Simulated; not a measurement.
# The cost of calculations on CH4AlCl3

CH4AlCl3 has 9 atoms, and is taken here as neutral and with spin multiplicity 1. A geometry optimisation at the B3LYP-D4/def2-SVP level (106 basis functions) finished in 36 s, on 2 threads of an Arm Neoverse V1.

Neighbour distances at the start: Al–Cl 2.10 Å, Al–C 1.96 Å, Cl–H 1.31 Å, C–H 1.10 to 1.11 Å. No bond of normal length joins CH3AlCl2 and HCl, which come within 2.10 Å. Geometry optimisation, computed with an electronic-structure code. Settings: def2-SVP (106 functions). B3LYP-D4 took 36 s on 2 threads of an Arm Neoverse V1. Result: energy −1663.24408 hartree, dipole 4.24 D.

Neighbour distances at the start: Al–Cl 2.10 Å, Al–C 1.96 Å, Cl–H 1.31 Å, C–H 1.10 Å. No bond of normal length joins CH3AlCl2 and HCl, which come within 2.12 Å. Geometry optimisation, computed with an electronic-structure code. Settings: def2-SVP (106 functions). PBE0 took 17 s on 2 threads of an Intel Xeon 6975P-C (Granite Rapids). Result: energy −1662.55047 hartree, dipole 4.42 D.

The B3LYP-D4 run was launched with `dft run input.yaml --threads 2 --pin off --max-ram 3072MiB --backend cpu --events-out ev --progress --plain --runs-dir out`.

Each time is the wall time of a single run on a host shared with other jobs, which makes it rough. The program was a development build of December 2026, and later builds may differ in speed. Unless noted, its times include a search for a lower state from other starts. Results belong to these settings; their convergence is not shown here.
